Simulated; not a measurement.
# How long does CCSD(T) take for AlSnSiNH2?

AlSnSiNH2 has 6 atoms, and is taken here as neutral and with spin multiplicity 1. A run at the CCSD(T)/def2-SVP level (86 basis functions) needed 20 s, on 1 thread of an AMD EPYC (Zen 3). Every run below took under a minute.

Neighbour distances include: Sn–Si 2.57 Å, Al–Sn 3.13 Å, Sn–N 2.18 Å, Si–N 1.74 Å. Single points, computed with an electronic-structure code. Settings: core potential. Each one ran with 1 thread of an AMD EPYC (Zen 3).
- PBE0 (def2-TZVPD, 197 functions; also forces): 31 s; energy −801.95037 hartree, HOMO–LUMO gap 3.26 eV, dipole 1.49 D
- MP2 (def2-TZVPP, 193 functions; 15 frozen orbitals): 28 s; energy −800.57166 hartree, correlation energy −0.69793 hartree
- CCSD(T) (def2-SVP, 86 functions; 15 frozen orbitals): 20 s; energy −800.06999 hartree, correlation energy −0.45981 hartree

No ratio to PBE0/def2-TZVPD is drawn for MP2/def2-TZVPP or CCSD(T)/def2-SVP, since the runs differ in settings.

The CCSD(T)/def2-SVP run was launched with `dft run input.yaml --threads 1 --pin off --max-ram 2610MiB --events-out events.jsonl --progress --plain --runs-dir runs`.

Times are wall-clock times, each measured once on a host shared with other jobs, which makes it rough. The times of the program are those of a development build of December 2026. Unless noted, its times include a search for a lower state from other starts. The results hold for the settings shown, and need not be converged.
